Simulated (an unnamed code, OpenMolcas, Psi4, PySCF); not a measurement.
How long does CCSD take for BCl2F?

BCl2F (SMILES FB(Cl)Cl) has 4 atoms, and is taken here as neutral and with spin multiplicity 3, which need not be its ground state. A run at the CCSD/6-311+G** level (104 basis functions) took 2.1 min in Psi4, on 1 thread of an Intel Xeon Platinum 8259CL (Cascade Lake).

Neighbour distances: B–Cl 1.74 Å, B–F 1.31 Å. Single points, computed with the unnamed code. Settings: STO-3G (28 functions); unrestricted. Each run used 1 thread of an Arm Neoverse V1.

Method    Energy (hartree)  Correlation energy (hartree)  Notes
BLYP      −1033.06070       –
PBE       −1032.67181       –
r²SCAN    −1033.15645       –
HF        −1031.43994       –
B3LYP     −1033.17849       –
HSE06     −1032.79966       –
PBE0      −1032.81888       –
B2PLYP    −1032.69888       –                             12 frozen orbitals
MP2       −1031.48469       −0.04475                      12 frozen orbitals
RPA@PBE   −1031.60402       −0.21946                      12 frozen orbitals
CCSD(T)   −1031.50826       −0.06831                      12 frozen orbitals
CCSDT     −1031.50918       −0.06924                      12 frozen orbitals
CCSDT(Q)  −1031.50917       −0.06923                      12 frozen orbitals
full CI   −1031.50908       –                             12 frozen orbitals

No ratio to PBE is drawn for the higher levels, because of different settings or searches for a lower state. CCSDT(Q) lies 0.91 millihartree below CCSD(T).

The geometry is the same as above. Single points, run with Psi4 1.11. Settings: 6-311+G** (104 functions); unrestricted.

Method   Energy (hartree)  Correlation energy (hartree)  Dipole (D)  Wall time  Hardware                                             Notes
SVWN5    −1041.21119       –                             1.50        10 s       1 thread, Intel Xeon 6975P-C (Granite Rapids)
r²SCAN   −1044.94151       –                             1.58        53 s       1 thread, Intel Xeon Platinum 8259CL (Cascade Lake)
HF       −1043.05067       –                             2.03        3.6 s      1 thread, Intel Xeon 6975P-C (Granite Rapids)
ωB97M-V  −1044.96106       –                             1.87        49 s       1 thread, Intel Xeon 6975P-C (Granite Rapids)
B2PLYP   −1044.65939       –                             –           12 s       1 thread, Intel Xeon 6975P-C (Granite Rapids)        12 frozen orbitals; density fitting for correlation
MP2      −1043.61745       −0.56678                      –           6.9 s      1 thread, Intel Xeon 6975P-C (Granite Rapids)        12 frozen orbitals
MP3      −1043.63991       −0.58924                      –           20 s       1 thread, Intel Xeon 6975P-C (Granite Rapids)        12 frozen orbitals
CCSD     −1043.64674       −0.59607                      –           2.1 min    1 thread, Intel Xeon Platinum 8259CL (Cascade Lake)  12 frozen orbitals

With matching settings and hardware, ωB97M-V took about 4.8 times as long as SVWN5. No ratio to SVWN5 is drawn for the other higher levels, since the runs differ in hardware or settings. MP2 gives 95 % of the correlation energy of CCSD.

The geometry is the same as above. Single points, computed with PySCF 2.14.0. Settings: 6-311+G** (104 functions); unrestricted.

Method  Energy (hartree)  Dipole (D)  Notes
PBE     −1044.55860       1.47
M06-L   −1045.02079       1.61
B3LYP   −1045.08584       1.77
B2PLYP  −1044.65939       –           12 frozen orbitals

The geometry is the same as above. Single points, run with OpenMolcas 26.06. Settings: 6-311+G** (104 functions); unrestricted. Hardware for each run: 1 thread of an Arm Neoverse V2.

Method  Energy (hartree)  Dipole (D)
PBE     −1044.55860       1.47
r²SCAN  −1044.94168       1.58
HF      −1043.05067       2.03
PBE0    −1044.62023       1.79

The CCSD/6-311+G** run was launched with:
    psi4 -n 1 bcl2f.in bcl2f.out

Times are wall-clock times, each measured once on a shared host, where other jobs can slow it. The unnamed code was a development build of December 2026. Results belong to these settings; their convergence is not shown here.
